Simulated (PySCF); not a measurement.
# The cost of calculations on C5H10BF2NO

C5H10BF2NO (SMILES CN(C)C(=O)CCB(F)F) has 20 atoms, and is taken here as neutral and with spin multiplicity 1. An NMR calculation at the PBE0/pcSseg-1 level (220 basis functions) took 66 s in PySCF, on 1 thread of an Arm Neoverse N1. Every run below took under five minutes.

Neighbour distances include: C–O 1.22 Å, B–F 1.32 to 1.33 Å, C–N 1.37 to 1.44 Å, C–C 1.52 Å. NMR calculations, run with PySCF 2.14.0 (with in-house routines). Settings: pcSseg-1 (220 functions); density fitting. Each run used 1 thread of an Arm Neoverse N1.
- KT2: 89 s; mean C shielding 130.1 ppm, mean H shielding 28.71 ppm, HOMO–LUMO gap 5.08 eV
- PBE0 (continuum solvent, methanol): 66 s; mean C shielding 128.8 ppm, mean H shielding 28.72 ppm, HOMO–LUMO gap 7.29 eV

No cost ratio is given, since the runs differ in settings.

Each time is the wall time of a single run on a shared host, where other jobs can slow it. Results belong to these settings; their convergence is not shown here.
